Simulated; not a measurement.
# The cost of calculations on SnSiN2H7

SnSiN2H7 has 11 atoms, and is taken here with a charge of +1 and with spin multiplicity 1. A run at the r²SCAN-D4/def2-SVP level (107 basis functions) took 0.94 s, on 2 threads of an Intel Xeon 6975P-C (Granite Rapids). Every run below took under ten seconds.

Neighbour distances: Si–N 1.68 Å, Sn–H 1.78 Å, Si–H 1.45 Å, N–H 1.01 Å. No bond of normal length joins SiN2H5 and SnH2, which come within 3.13 Å. Single points, run with an electronic-structure code. Each one ran with 2 threads of an Intel Xeon 6975P-C (Granite Rapids).

| Method | Basis | Energy (hartree) | HOMO–LUMO gap (eV) | Wall time | Notes |
| --- | --- | --- | --- | --- | --- |
| r²SCAN-D4 | def2-SVP (107 functions) | −617.07710 | 2.62 | 0.94 s | no search from other starts; core potential |
| HF | STO-3G (53 functions) | −6360.28486 | – | 0.30 s |  |

No ratio is drawn from the two times, since the runs differ in settings.

The r²SCAN-D4/def2-SVP run was launched with `dft run input.yaml --threads 2 --pin off --max-ram 4350MiB --events-out events.jsonl --progress --plain --runs-dir runs`.

Each time is the wall time of a single run on a shared host, where other jobs can slow it. The program was a development build of December 2026, and later builds may differ in speed. Unless noted, its times include a search for a lower state from other starts. Results belong to these settings; their convergence is not shown here.
